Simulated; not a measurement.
# How long does CCSD(T) take for C3H3FN2S?

C3H3FN2S (SMILES Fc1ccnn1S) has 10 atoms, and is taken here as neutral and with spin multiplicity 1. A run at the CCSD(T)/def2-SVP level (117 basis functions) needed 23 s, on 2 threads of an Arm Neoverse V2. Every run below took under a minute.

Neighbour distances include: N–S 1.71 Å, C–F 1.32 Å, N–N 1.36 Å, C–N 1.32 to 1.37 Å. Single points, computed with an electronic-structure code. Hardware for each run: 2 threads of an Arm Neoverse V2.
- MP2 (def2-TZVPP, 270 functions; 11 frozen orbitals): 9.9 s; energy −722.57748 hartree, correlation energy −1.29076 hartree
- CCSD(T) (def2-SVP, 117 functions; 11 frozen orbitals): 23 s; energy −721.86570 hartree, correlation energy −1.09838 hartree

No cost ratio is given, since the runs differ in settings.

Another geometry was used too. Neighbour distances include: N–S 1.72 Å, C–F 1.33 Å, N–N 1.33 Å, C–N 1.32 to 1.35 Å. Single point, run with an electronic-structure code. Settings: def2-SVP (117 functions); no search from other starts. r²SCAN-D4 took 2.6 s on 2 threads of an Arm Neoverse V2. Result: energy −723.03711 hartree, HOMO–LUMO gap 4.42 eV.

The CCSD(T)/def2-SVP run was launched with `dft run input.yaml --threads 2 --pin off --max-ram 5220MiB --events-out events.jsonl --progress --plain --runs-dir runs`.

Times are wall-clock times, each measured once on a host shared with other jobs, which makes it rough. The program was a development build of December 2026, and later builds may differ in speed. Unless noted, its times include a search for a lower state from other starts. Results belong to these settings; their convergence is not shown here.
